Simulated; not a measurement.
How long does CCSD(T) take for C3H7AlO2?

C3H7AlO2 has 13 atoms, and is taken here as neutral and with spin multiplicity 1. A run at the CCSD(T)/def2-TZVPP level (295 basis functions) finished in 13 min, on 4 threads of an Arm Neoverse V2.

Neighbour distances include: Al–O 1.70 to 1.96 Å, Al–C 1.95 Å, C–O 1.44 to 1.59 Å, C–C 1.46 to 1.49 Å. Single points, run with an electronic-structure code. Each one ran with 4 threads of an Arm Neoverse V2.

Method     Basis                       Energy (hartree)  Correlation energy (hartree)  HOMO–LUMO gap (eV)  Dipole (D)  Wall time  Notes
PBE-D4     def2-TZVPP (295 functions)  −511.09560        –                             5.58                3.36        3.5 s      also forces
r²SCAN-D4  def2-TZVPP (295 functions)  −511.37639        –                             6.25                3.46        6.5 s      also forces
B3LYP-D4   def2-TZVPP (295 functions)  −511.58604        –                             7.48                3.47        6.5 s      also forces
PBE0-D4    def2-TZVPP (295 functions)  −511.13077        –                             7.96                –           4.0 s
ωB97X-V    def2-TZVPP (295 functions)  −511.42152        –                             12.29               –           10 s
B2PLYP     def2-TZVPP (295 functions)  −511.22230        –                             –                   –           8.0 s      10 frozen orbitals
MP2        def2-QZVPP (565 functions)  −510.61322        −1.14118                      –                   –           28 s       10 frozen orbitals
CCSD(T)    def2-TZVPP (295 functions)  −510.59477        −1.14280                      –                   –           13 min     10 frozen orbitals

At the same numerical settings on the same kind of machine, r²SCAN-D4/def2-TZVPP took about 1.9 times as long as PBE-D4/def2-TZVPP, and B3LYP-D4/def2-TZVPP about 1.9 times. No ratio to PBE-D4/def2-TZVPP is drawn for the other higher levels, since the runs differ in settings.

The CCSD(T)/def2-TZVPP run was launched with:
    dft run in.yaml --threads 4 --pin off --events-out ev --progress --plain --max-ram 10444MiB

Each time is the wall time of a single run on a host shared with other jobs, which makes it rough. The times of the program are those of a development build of December 2026. Unless noted, its times include a search for a lower state from other starts. Results belong to these settings; their convergence is not shown here.
